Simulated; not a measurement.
The cost of calculations on As6Se

As6Se has 7 atoms, and is taken here as neutral and with spin multiplicity 1. A run at the RPA@PBE/def2-SVP level (224 basis functions) finished in 18 s, on 4 threads of an Arm Neoverse V1, building on an earlier run. Every run below took under a minute.

Neighbour distances: As–Se 2.35 Å, As–As 2.44 to 2.51 Å. Single points, run with an electronic-structure code. Settings: no search from other starts. Hardware for each run: 4 threads of an Arm Neoverse V1.

Method     Basis                      Energy (hartree)  Correlation energy (hartree)  HOMO–LUMO gap (eV)  Dipole (D)  Wall time  Notes
PBE-D4     def2-SVP (224 functions)   −15812.75425      –                             2.32                –           5.5 s      started from an earlier run
r²SCAN-D4  def2-TZVP (336 functions)  −15816.97630      –                             2.60                –           24 s       started from an earlier run
HF         def2-SVP (224 functions)   −15803.21823      –                             –                   0.14        15 s       also forces
PBE0-D4    def2-SVP (224 functions)   −15813.18958      –                             3.92                –           16 s       started from an earlier run
MP2        def2-SVP (224 functions)   −15804.84512      −1.62689                      –                   –           20 s       63 frozen orbitals; started from an earlier run
RPA@PBE    def2-SVP (224 functions)   −15805.35852      −2.25680                      –                   –           18 s       63 frozen orbitals; started from an earlier run

No ratio to PBE-D4/def2-SVP is drawn for the higher levels, because of different settings or a start from an earlier run.

The RPA@PBE/def2-SVP run was launched with:
    dft run in.yaml --threads 4 --pin off --events-out ev --progress --plain --max-ram 4787MiB

Each time is the wall time of a single run on a shared host, where other jobs can slow it. The times of the program are those of a development build of December 2026. Results belong to these settings; their convergence is not shown here.
